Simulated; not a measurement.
# BSiN2H7: results and run times by method

BSiN2H7 has 11 atoms, and is taken here as neutral and with spin multiplicity 1. A geometry optimisation at the PBE0/def2-SVP level (95 basis functions) took 1.8 min, on 2 threads of an Arm Neoverse V2.

Neighbour distances at the start include: B–Si 1.96 Å, B–N 1.46 to 1.50 Å, Si–H 1.39 to 1.51 Å, N–H 1.06 to 1.10 Å. Geometry optimisation, computed with an electronic-structure code. Settings: def2-SVP (95 functions); unrestricted. PBE0 took 1.8 min on 2 threads of an Arm Neoverse V2. Result: energy −427.58601 hartree, dipole 1.52 D.

Neighbour distances at the start include: B–Si 1.96 Å, B–N 1.46 to 1.50 Å, Si–H 1.39 to 1.51 Å, N–H 1.01 to 1.10 Å. Geometry optimisation, run with an electronic-structure code. Settings: 6-31G (54 functions). BLYP-D4 took 63 s on 1 thread of an Arm Neoverse N1. Result: energy −427.99715 hartree, dipole 2.92 D.

The PBE0/def2-SVP run was launched with `dft run input.yaml --threads 2 --pin off --max-ram 3072MiB --backend cpu --events-out ev --progress --plain --runs-dir out`.

Each time is the wall time of a single run on a shared host, where other jobs can slow it. The times of the program are those of a development build of December 2026. Unless noted, its times include a search for a lower state from other starts. The results hold for the settings shown, and need not be converged.
